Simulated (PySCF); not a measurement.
# Timings for P4Se4: ωB97X-D and PBE0

P4Se4 has 8 atoms, and is taken here as neutral and with spin multiplicity 1. An NMR calculation at the PBE0/pcSseg-1 level (260 basis functions) finished in 54 s in PySCF, on 1 thread of an AMD EPYC 9R45 (Zen 5). Every run below took under five minutes.

Neighbour distances: P–Se 2.26 to 2.27 Å, P–P 2.35 Å. NMR calculations, run with PySCF 2.14.0 (with in-house routines). Settings: pcSseg-1 (260 functions); density fitting. Hardware for each run: 1 thread of an AMD EPYC 9R45 (Zen 5).

| Method | HOMO–LUMO gap (eV) | Wall time | Notes |
| --- | --- | --- | --- |
| PBE0 | 3.94 | 54 s | also field gradients, a triplet excitation and fields on a grid |
| ωB97X-D | 7.31 | 64 s |  |

No cost ratio is given, since the runs differ in settings.

Times are wall-clock times, each measured once on a host shared with other jobs, which makes it rough. Results belong to these settings; their convergence is not shown here.
